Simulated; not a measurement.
# What PBE and PBE0 cost for Cd6H18Te6

Cd6H18Te6 has 30 atoms, and is taken here with a charge of +1 and with spin multiplicity 2. A run at the PBE0-D4/def2-TZVP level (648 basis functions) needed 20 s, on one NVIDIA H100 GPU and 2 threads of an AMD EPYC 7R13 (Zen 3).

Neighbour distances: Cd–Te 2.87 to 3.26 Å, Te–H 1.68 Å, Cd–H 1.69 to 1.71 Å, H–H 0.77 Å. No bond of normal length joins Cd6H12Te6, H2, H2 and H2, which come within 2.40 Å. Single points, run with an electronic-structure code. Settings: def2-TZVP (648 functions); unrestricted; no search from other starts; density fitting; core potential. Each run used one NVIDIA H100 GPU and 2 threads of an AMD EPYC 7R13 (Zen 3).

| Method | Energy (hartree) | Wall time | Notes |
| --- | --- | --- | --- |
| PBE-D4 | −2625.39220 | 14 s | started from an earlier run |
| PBE0-D4 | −2625.44383 | 20 s |  |
| r²SCANh-D4 | −2626.22812 | 23 s | started from an earlier run |

No ratio to PBE-D4 is drawn for PBE0-D4 or r²SCANh-D4, because of different settings or a start from an earlier run.

The PBE0-D4 run was launched with `dft run in.yaml --threads 2 --pin off --events-out ev --progress --plain --max-ram 32768MiB --backend cuda --devices 0, --max-vram 18GiB`.

Each time is the wall time of a single run on a shared host, where other jobs can slow it. Other jobs may have used the GPU too. The times of the program are those of a development build of December 2026. The results hold for the settings shown, and need not be converged.
